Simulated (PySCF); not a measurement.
# What KT2 and PBE0 cost for C5H9F

C5H9F (SMILES CC=C(F)CC) has 15 atoms, and is taken here as neutral and with spin multiplicity 1. An NMR calculation at the PBE0/pcSseg-1 level (147 basis functions) took 9.9 s in PySCF, on 1 thread of an AMD EPYC 9R14 (Zen 4). Every run below took under a minute.

Neighbour distances: C–F 1.36 Å, C–C 1.32 to 1.53 Å, C–H 1.08 to 1.09 Å. NMR calculations, computed with PySCF 2.14.0 (with in-house routines). Settings: density fitting. Each run used 1 thread of an AMD EPYC 9R14 (Zen 4).
- KT2 (IGLO-II, 186 functions): 19 s; mean C shielding 128.0 ppm, mean H shielding 30.08 ppm, HOMO–LUMO gap 5.40 eV
- PBE0 (pcSseg-1, 147 functions; also field gradients): 9.9 s; mean C shielding 120.0 ppm, mean H shielding 29.66 ppm, HOMO–LUMO gap 7.60 eV

No cost ratio is given, since the runs differ in settings.

Each time is the wall time of a single run on a host shared with other jobs, which makes it rough. Results belong to these settings; their convergence is not shown here.
